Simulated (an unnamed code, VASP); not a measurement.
# What PBE and HSE06 cost for Al36BN34

The system is a supercell of composition Al36BN34 with a charge of +1 per cell. A run at the HSE06 level (71 atoms, 1×1×1 shifted k mesh) took 6.2 min in the unnamed code, on 8 threads of an Arm Neoverse N1, building on an earlier run.

Cell: 71 atoms, edges of 9.389, 9.389 and 10.035 Å, angles of 90°, 90° and 120°, 10.79 Å³ per atom. Single points with forces, run with the unnamed code. Settings: a 1×1×1 shifted k mesh; spin-polarised; total moment held. Each one ran with 8 threads of an Arm Neoverse N1.
- PBE (plane waves to 420 eV with PAW (an earlier set); started from an earlier run): 12 s; gap 0.69 eV, largest force 0.016 eV/Å, net moment 2.00 μB
- r²SCAN (plane waves to 500 eV with PAW (an earlier set)): 49 s; gap 1.14 eV, largest force 0.253 eV/Å, net moment 2.00 μB
- HSE06 (plane waves to 420 eV with PAW (an earlier set); started from an earlier run; also populations, field gradients and analysis of states): 6.2 min; gap 1.69 eV, largest force 0.323 eV/Å, net moment 2.00 μB

No ratio to PBE is drawn for r²SCAN or HSE06, since the runs differ in settings. From PBE to HSE06 the gap goes from 0.69 to 1.69 eV.

Cell: 71 atoms, edges of 9.389, 9.389 and 10.035 Å, angles of 90°, 90° and 120°, 10.79 Å³ per atom. Its atoms' positions may differ from those above. Single points with forces and stress, run with VASP 6.6.1. Settings: plane waves to 520 eV with PAW (Al, B, N); a 1×1×1 shifted k mesh; no spin polarisation.
- PBE: largest force 0.120 eV/Å
- r²SCAN: largest force 0.262 eV/Å
- HSE06 (PRECFOCK = Fast; symmetry off): largest force 0.357 eV/Å

The HSE06 (unnamed code) run was launched with `dft run input.yaml --threads 8 --pin off --max-ram 19783MiB --backend cpu --events-out ev --progress --plain --runs-dir out`.

Times are wall-clock times, each measured once on a shared host, where other jobs can slow it. The unnamed code was a development build of December 2026, and later builds may differ in speed. With spin, its times can include a search for a lower state. Gaps lie between the cell's highest filled and lowest empty level on the k mesh. The 1×1×1 mesh is coarse, and a denser one would cost more. The results hold for the settings shown, and need not be converged.
